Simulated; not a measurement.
# BSiPH at 13 levels of theory: results, times and hardware

BSiPH has 4 atoms, and is taken here with a charge of +1 and with spin multiplicity 5, which need not be its ground state. A run at the CCSDT(Q)/cc-pVTZ level (112 basis functions) took 37 s, on one NVIDIA H100 GPU and 2 threads of an AMD EPYC 7R13 (Zen 3).

Neighbour distances: Si–P 2.10 Å, B–Si 1.81 Å, B–H 1.18 Å. Single points, run with an electronic-structure code.

| Method | Basis | Energy (hartree) | Correlation energy (hartree) | Wall time | Hardware | Notes |
| --- | --- | --- | --- | --- | --- | --- |
| PBE | cc-pVTZ (112 functions) | −655.48409 | – | 2.4 s | 1 × NVIDIA H100 + 2 threads, AMD EPYC 7R13 (Zen 3) | unrestricted |
| B97M-V | cc-pVTZ (112 functions) | −655.68601 | – | 2.4 s | 1 × NVIDIA H100 + 2 threads, AMD EPYC 7R13 (Zen 3) | unrestricted |
| r²SCAN | cc-pVTZ (112 functions) | −655.76347 | – | 2.8 s | 1 × NVIDIA H100 + 2 threads, AMD EPYC 7R13 (Zen 3) | unrestricted; also forces |
| HF | cc-pVTZ (112 functions) | −654.55722 | – | 3.8 s | 1 thread, AMD EPYC 7R13 (Zen 3) | unrestricted |
| B3LYP | cc-pVTZ (112 functions) | −655.86717 | – | 3.6 s | 1 × NVIDIA H100 + 2 threads, AMD EPYC 7R13 (Zen 3) | unrestricted |
| PBE0 | cc-pVTZ (112 functions) | −655.54572 | – | 3.4 s | 1 × NVIDIA H100 + 2 threads, AMD EPYC 7R13 (Zen 3) | unrestricted; also forces |
| ωB97M-V | cc-pVTZ (112 functions) | −655.77477 | – | 3.0 s | 1 × NVIDIA H100 + 2 threads, AMD EPYC 7R13 (Zen 3) | unrestricted; also forces |
| B2PLYP | cc-pVTZ (112 functions) | −655.55779 | – | 2.5 s | 1 × NVIDIA H100 + 2 threads, AMD EPYC 7R13 (Zen 3) | 11 frozen orbitals; unrestricted |
| MP2 | 6-31G* (55 functions) | −654.66079 | −0.17432 | 0.66 s | 1 thread, Intel Xeon 6975P-C (Granite Rapids) | 11 frozen orbitals; unrestricted; also forces |
| RPA@PBE | cc-pVTZ (112 functions) | −655.02219 | −0.49584 | 3.1 s | 1 × NVIDIA H100 + 2 threads, AMD EPYC 7R13 (Zen 3) | 11 frozen orbitals; unrestricted |
| SC-NEVPT2(12,11) | cc-pVDZ (55 functions) | −654.72012 | – | 7.5 s | 1 thread, Intel Xeon 6975P-C (Granite Rapids) | frozen core; restricted open-shell |
| CCSD(T) | cc-pVTZ (112 functions) | −654.84964 | −0.29240 | 5.5 s | 1 × NVIDIA H100 + 2 threads, AMD EPYC 7R13 (Zen 3) | 11 frozen orbitals; unrestricted; also forces |
| CCSDT(Q) | cc-pVTZ (112 functions) | −654.85299 | −0.29575 | 37 s | 1 × NVIDIA H100 + 2 threads, AMD EPYC 7R13 (Zen 3) | 11 frozen orbitals; unrestricted |

No ratio to PBE/cc-pVTZ is drawn for the higher levels, because of different hardware or settings or searches for a lower state. CCSDT(Q)/cc-pVTZ lies 3.35 millihartree below CCSD(T)/cc-pVTZ.

The CCSDT(Q)/cc-pVTZ run was launched with `dft run in.yaml --threads 2 --pin off --events-out ev --progress --plain --max-ram 24576MiB --backend cuda --devices 0, --max-vram 18GiB`.

Each time is the wall time of a single run on a host shared with other jobs, which makes it rough. Other jobs may have used the GPU too. The program was a development build of December 2026, and later builds may differ in speed. Unless noted, its times include a search for a lower state from other starts. The results hold for the settings shown, and need not be converged.
